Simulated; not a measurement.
# H5TeO: results and run times by method

H5TeO (SMILES [OH3+].[TeH2]) has 7 atoms, and is taken here with a charge of +1 and with spin multiplicity 1. A run at the CCSD(T)/def2-TZVPPD level (184 basis functions) needed 50 s, on 2 threads of an Arm Neoverse V2. Every run below took under a minute.

Neighbour distances: Te–H 1.66 Å, O–H 0.97 to 1.14 Å. No bond of normal length joins H3O and H2Te, which come within 2.59 Å. Single points, run with an electronic-structure code. Settings: def2-TZVPPD (184 functions); core potential. Hardware for each run: 2 threads of an Arm Neoverse V2.

| Method | Energy (hartree) | Correlation energy (hartree) | HOMO–LUMO gap (eV) | Wall time | Notes |
| --- | --- | --- | --- | --- | --- |
| PBE-D4 | −345.89378 | – | – | 1.6 s |  |
| r²SCAN-D4 | −346.04705 | – | – | 2.5 s |  |
| B3LYP-D4 | −346.08272 | – | – | 2.1 s |  |
| PBE0-D4 | −345.91060 | – | 5.78 | 1.9 s |  |
| ωB97M-V | −345.90706 | – | – | 6.5 s |  |
| CCSD(T) | −345.27364 | −0.76112 | – | 50 s | 5 frozen orbitals |

On like hardware and at like settings, r²SCAN-D4 took about 1.6 times as long as PBE-D4, ωB97M-V about 4.1 times and CCSD(T) about 31 times.

The CCSD(T) run was launched with `dft run in.yaml --threads 2 --pin off --events-out ev --progress --plain --max-ram 5222MiB`.

Times are wall-clock times, each measured once on a shared host, where other jobs can slow it. The times of the program are those of a development build of December 2026. Unless noted, its times include a search for a lower state from other starts. Results belong to these settings; their convergence is not shown here.
